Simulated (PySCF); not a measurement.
# Timings for C5H6NOS: KT2 and PBE0

C5H6NOS (SMILES CNc1ccoc1[S-]) has 14 atoms, and is taken here with a charge of −1 and with spin multiplicity 1. An NMR calculation at the PBE0/pcSseg-1 level (173 basis functions) needed 15 s in PySCF, on 1 thread of an Intel Xeon 6975P-C (Granite Rapids). Every run below took under a minute.

Neighbour distances include: C–S 1.69 Å, C–O 1.36 to 1.37 Å, C–N 1.42 to 1.45 Å, C–C 1.36 to 1.41 Å. NMR calculations, run with PySCF 2.14.0 (with in-house routines). Settings: density fitting; continuum solvent, chloroform. Hardware for each run: 1 thread of an Intel Xeon 6975P-C (Granite Rapids).

| Method | Basis | Mean C shielding (ppm) | Mean H shielding (ppm) | HOMO–LUMO gap (eV) | Wall time | Notes |
| --- | --- | --- | --- | --- | --- | --- |
| KT2 | MINI (50 functions) | 129.7 | 27.19 | 3.16 | 4.7 s | also field gradients and a triplet excitation |
| PBE0 | pcSseg-1 (173 functions) | 70.5 | 27.67 | 5.18 | 15 s |  |

No ratio is drawn from the two times, since the runs differ in settings.

Each time is the wall time of a single run on a host shared with other jobs, which makes it rough. Results belong to these settings; their convergence is not shown here.
